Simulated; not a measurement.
CH2Ga at 11 levels of theory: results, times and hardware

CH2Ga has 4 atoms, and is taken here as neutral and with spin multiplicity 4, which need not be its ground state. A run at the CCSDTQ/cc-pVDZ level (51 basis functions) took 35 s, on one NVIDIA H100 GPU and 2 threads of an AMD EPYC 7R13 (Zen 3). Every run below took under a minute.

Neighbour distances: Ga–C 1.97 Å, Ga–H 1.56 to 1.57 Å. Single points, computed with an electronic-structure code.

Method    Basis                    Energy (hartree)  Correlation energy (hartree)  Wall time  Hardware                                            Notes
PBE       cc-pVDZ (51 functions)   −1963.55154       –                             1.0 s      1 thread, AMD EPYC 7R13 (Zen 3)                     unrestricted
r²SCAN    cc-pVDZ (51 functions)   −1963.87501       –                             2.4 s      1 thread, AMD EPYC 7R13 (Zen 3)                     unrestricted
HF        cc-pVDZ (51 functions)   −1962.09842       –                             0.63 s     1 thread, AMD EPYC 7R13 (Zen 3)                     unrestricted
B3LYP     cc-pVDZ (51 functions)   −1963.95615       –                             1.3 s      1 thread, AMD EPYC 7R13 (Zen 3)                     unrestricted
PBE0      cc-pVDZ (51 functions)   −1963.60303       –                             1.4 s      1 thread, AMD EPYC 7R13 (Zen 3)                     unrestricted
ωB97M-V   cc-pVDZ (51 functions)   −1963.77777       –                             5.0 s      1 thread, AMD EPYC 7R13 (Zen 3)                     unrestricted
B2PLYP    cc-pVDZ (51 functions)   −1963.44247       –                             1.7 s      1 thread, AMD EPYC 7R13 (Zen 3)                     15 frozen orbitals; unrestricted
RPA@PBE   cc-pVDZ (51 functions)   −1962.34084       −0.27933                      1.3 s      1 thread, AMD EPYC 7R13 (Zen 3)                     15 frozen orbitals; unrestricted
CCSD(T)   cc-pVDZ (51 functions)   −1962.25740       −0.15898                      1.3 s      1 thread, AMD EPYC 7R13 (Zen 3)                     15 frozen orbitals; unrestricted
CCSD(T)   cc-pVTZ (101 functions)  −1962.36781       −0.18969                      5.5 s      1 × NVIDIA H100 + 2 threads, AMD EPYC 7R13 (Zen 3)  15 frozen orbitals; unrestricted; also forces
CCSDT(Q)  cc-pVDZ (51 functions)   −1962.25855       −0.16012                      11 s       1 thread, AMD EPYC 7R13 (Zen 3)                     15 frozen orbitals; unrestricted
CCSDTQ    cc-pVDZ (51 functions)   −1962.25851       −0.16188                      35 s       1 × NVIDIA H100 + 2 threads, AMD EPYC 7R13 (Zen 3)  15 frozen orbitals; restricted open-shell

No ratio to PBE/cc-pVDZ is drawn for the higher levels, because of different hardware or settings or searches for a lower state. CCSDT(Q)/cc-pVDZ lies 1.15 millihartree below CCSD(T)/cc-pVDZ.

The CCSDTQ/cc-pVDZ run was launched with:
    dft run in.yaml --threads 2 --pin off --events-out ev --progress --plain --max-ram 24576MiB --backend cuda --devices 0, --max-vram 18GiB

Times are wall-clock times, each measured once on a shared host, where other jobs can slow it. Other jobs may have used the GPU too. The program was a development build of December 2026, and later builds may differ in speed. Unless noted, its times include a search for a lower state from other starts. The results hold for the settings shown, and need not be converged.
